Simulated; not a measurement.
How long does CCSD(T) take for C2H11BN2Si2?

C2H11BN2Si2 has 18 atoms, and is taken here as neutral and with spin multiplicity 1. A run at the CCSD(T)/def2-SVP level (161 basis functions) needed 34 s, on 4 threads of an Arm Neoverse V2. Every run below took under a minute.

Neighbour distances include: Si–Si 2.61 Å, Si–N 1.75 to 1.77 Å, Si–C 1.86 to 1.90 Å, B–N 1.40 Å. Single points, computed with an electronic-structure code. Each one ran with 4 threads of an Arm Neoverse V2.

Method   Basis                       Energy (hartree)  Correlation energy (hartree)  Wall time  Notes
MP2      def2-TZVPP (393 functions)  −794.94994        −1.11044                      10 s       15 frozen orbitals
CCSD(T)  def2-SVP (161 functions)    −794.38378        −1.00404                      34 s       15 frozen orbitals

No cost ratio is given, since the runs differ in settings.

Another geometry was used too. Neighbour distances include: Si–Si 2.68 Å, Si–N 1.74 to 1.75 Å, Si–C 1.89 to 1.92 Å, B–N 1.39 Å. Single point, computed with an electronic-structure code. Settings: def2-SVP (161 functions); no search from other starts. r²SCAN-D4 took 2.2 s on 4 threads of an Arm Neoverse V2. Result: energy −795.76940 hartree.

The CCSD(T)/def2-SVP run was launched with:
    dft run input.yaml --threads 4 --pin off --max-ram 7830MiB --events-out events.jsonl --progress --plain --runs-dir runs

Times are wall-clock times, each measured once on a host shared with other jobs, which makes it rough. The program was a development build of December 2026, and later builds may differ in speed. Unless noted, its times include a search for a lower state from other starts. The results hold for the settings shown, and need not be converged.
